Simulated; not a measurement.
# Timings for Sr8AlSn7O24: PBEsol and HSE06

The system is a supercell of composition Sr8AlSn7O24 with a charge of −1 per cell. A relaxation of the atoms at the HSE06 level (40 atoms, 1×1×1 shifted k mesh) finished in 11 s, on one NVIDIA GB200 GPU and 8 threads of an Arm Neoverse V2. Every run below took under a minute.

Starting cell: 40 atoms, edges of 8.117 Å, angles of 90°, 13.37 Å³ per atom. Relaxation of the atoms, computed with an electronic-structure code. Further output: populations and analysis of states. Settings: plane waves to 420 eV with PAW; a 1×1×1 shifted k mesh; no spin polarisation; symmetry off. HSE06 took 11 s on one NVIDIA GB200 GPU and 8 threads of an Arm Neoverse V2. Result: gap 4.61 eV.

Starting cell: 40 atoms, edges of 8.117 Å, angles of 90°, 13.37 Å³ per atom. Its atoms' positions may differ from those above. Relaxation of the atoms, computed with an electronic-structure code. Further output: populations. Settings: plane waves to 420 eV with PAW; a 1×1×1 shifted k mesh; no spin polarisation; symmetry off. PBEsol took 4.6 s on one NVIDIA GB200 GPU and 8 threads of an Arm Neoverse V2. Result: gap 2.88 eV.

The HSE06 run was launched with `dft run in.yaml --threads 8 --pin off --max-ram 118750MiB --runs-dir r --events-out ev --progress --plain --backend cuda --devices 0, --max-vram 170GiB`.

Each time is the wall time of a single run on a host shared with other jobs, which makes it rough. Other jobs may have used the GPU too. The times of the program are those of a development build of December 2026. Gaps lie between the cell's highest filled and lowest empty level on the k mesh. The 1×1×1 mesh is coarse, and a denser one would cost more. Results belong to these settings; their convergence is not shown here.
